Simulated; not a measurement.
# The cost of calculations on C7H8Cl

C7H8Cl (SMILES C[C+]1C=CC=CC1Cl) has 16 atoms, and is taken here with a charge of +1 and with spin multiplicity 1. A run at the r²SCAN-D4/def2-SVP level (156 basis functions) finished in 2.7 s, on 4 threads of an Arm Neoverse V1. Every run below took under ten seconds.

Neighbour distances: C–Cl 1.81 Å, C–C 1.36 to 1.47 Å, C–H 1.08 to 1.11 Å. Single points, run with an electronic-structure code. Each run used 4 threads of an Arm Neoverse V1.
- r²SCAN-D4 (def2-SVP, 156 functions; no search from other starts): 2.7 s; energy −730.92194 hartree
- HF (STO-3G, 52 functions): 0.26 s; energy −720.82362 hartree

No cost ratio is given, since the runs differ in settings.

The r²SCAN-D4/def2-SVP run was launched with `dft run input.yaml --threads 4 --pin off --max-ram 7830MiB --events-out events.jsonl --progress --plain --runs-dir runs`.

Each time is the wall time of a single run on a host shared with other jobs, which makes it rough. The times of the program are those of a development build of December 2026. Unless noted, its times include a search for a lower state from other starts. Results belong to these settings; their convergence is not shown here.
